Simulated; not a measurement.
# The cost of calculations on Na2I2

Na2I2 has 4 atoms, and is taken here as neutral and with spin multiplicity 1. A run at the CCSD(T)/def2-TZVPP level (164 basis functions) took 97 s, on 4 threads of an Arm Neoverse V1, building on an earlier run.

Neighbour distances: Na–I 2.92 Å, Na–Na 3.46 Å. Single points, run with an electronic-structure code. Settings: no search from other starts; core potential; started from an earlier run. Each one ran with 4 threads of an Arm Neoverse V1.

| Method | Basis | Energy (hartree) | Correlation energy (hartree) | HOMO–LUMO gap (eV) | Wall time | Notes |
| --- | --- | --- | --- | --- | --- | --- |
| BLYP-D4 | def2-TZVP (164 functions) | −920.10696 | – | 3.59 | 2.3 s |  |
| PBE-D4 | def2-TZVP (164 functions) | −919.95558 | – | 3.79 | 1.8 s |  |
| B97M-V | def2-TZVP (164 functions) | −920.10114 | – | 4.15 | 8.0 s |  |
| r²SCAN-D4 | def2-TZVP (164 functions) | −920.39236 | – | 4.67 | 3.3 s |  |
| HF | def2-TZVP (164 functions) | −917.26062 | – | 9.20 | 2.1 s |  |
| B3LYP-D4 | def2-TZVP (164 functions) | −920.44045 | – | 4.91 | 2.6 s |  |
| CAM-B3LYP-D4 | def2-TZVP (164 functions) | −920.21145 | – | 7.11 | 3.0 s |  |
| ωB97X-V | def2-TZVP (164 functions) | −920.12496 | – | 8.86 | 8.0 s |  |
| MP2 | def2-TZVP (164 functions) | −918.59700 | −1.33633 | – | 2.1 s | 10 frozen orbitals |
| RPA@PBE | def2-TZVP (164 functions) | −918.96809 | −1.73435 | – | 4.6 s | 10 frozen orbitals |
| CCSD(T) | def2-TZVPP (164 functions) | −918.57437 | −1.31370 | – | 97 s | 10 frozen orbitals |

No ratio to PBE-D4/def2-TZVP is drawn for the higher levels, because of different settings or a start from an earlier run.

Neighbour distances at the start: Na–I 2.93 Å, Na–Na 3.43 Å. Geometry optimisations, run with an electronic-structure code. Settings: core potential.

| Method | Basis | Energy (hartree) | Wall time | Hardware | Notes |
| --- | --- | --- | --- | --- | --- |
| LDA | def2-SVP (82 functions) | −917.54256 | 5.2 s | 2 threads, Arm Neoverse V2 |  |
| r²SCAN-D4 | def2-TZVPP (164 functions) | −920.39238 | 13 s | 4 threads, AMD EPYC 7R13 (Zen 3) |  |
| B3LYP-D4 | def2-TZVPP (164 functions) | −920.44048 | 15 s | 4 threads, AMD EPYC 7R13 (Zen 3) |  |
| B2PLYP | def2-TZVPP (164 functions) | −919.74597 | 1.8 min | 4 threads, AMD EPYC (Zen 3) | 10 frozen orbitals |

No ratio to LDA/def2-SVP is drawn for r²SCAN-D4/def2-TZVPP, B3LYP-D4/def2-TZVPP or B2PLYP/def2-TZVPP, since the runs differ in hardware and settings.

The CCSD(T)/def2-TZVPP run was launched with `dft run in.yaml --threads 4 --pin off --events-out ev --progress --plain --max-ram 3916MiB`.

Each time is the wall time of a single run on a host shared with other jobs, which makes it rough. The times of the program are those of a development build of December 2026. Unless noted, its times include a search for a lower state from other starts. Results belong to these settings; their convergence is not shown here.
